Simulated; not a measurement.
# What PBE and CCSD(T) cost for ZnBSiH4

ZnBSiH4 has 7 atoms, and is taken here with a charge of +1 and with spin multiplicity 1. A run at the CCSD(T)/def2-TZVPP level (193 basis functions) needed 53 s, on 2 threads of an Arm Neoverse V2. Every run below took under a minute.

Neighbour distances include: Zn–Si 2.44 Å, Zn–B 2.26 Å, B–Si 1.87 Å, Si–H 1.76 Å. No bond of normal length joins ZnBSiH2 and H2, which come within 2.11 Å. Single points, computed with an electronic-structure code. Settings: def2-TZVPP (193 functions). Each run used 2 threads of an Arm Neoverse V2.

| Method | Energy (hartree) | Correlation energy (hartree) | HOMO–LUMO gap (eV) | Wall time | Notes |
| --- | --- | --- | --- | --- | --- |
| PBE-D4 | −2095.33548 | – | – | 2.5 s |  |
| r²SCAN-D4 | −2095.72833 | – | – | 5.5 s |  |
| B3LYP-D4 | −2095.87775 | – | – | 3.6 s |  |
| PBE0-D4 | −2095.38359 | – | 4.63 | 3.8 s |  |
| ωB97M-V | −2095.64776 | – | – | 12 s |  |
| CCSD(T) | −2094.14512 | −0.74396 | – | 53 s | 15 frozen orbitals |

At the same numerical settings on the same kind of machine, r²SCAN-D4 took about 2.2 times as long as PBE-D4, ωB97M-V about 4.6 times and CCSD(T) about 21 times.

The CCSD(T) run was launched with `dft run in.yaml --threads 2 --pin off --events-out ev --progress --plain --max-ram 4352MiB`.

Times are wall-clock times, each measured once on a host shared with other jobs, which makes it rough. The program was a development build of December 2026, and later builds may differ in speed. Unless noted, its times include a search for a lower state from other starts. Results belong to these settings; their convergence is not shown here.
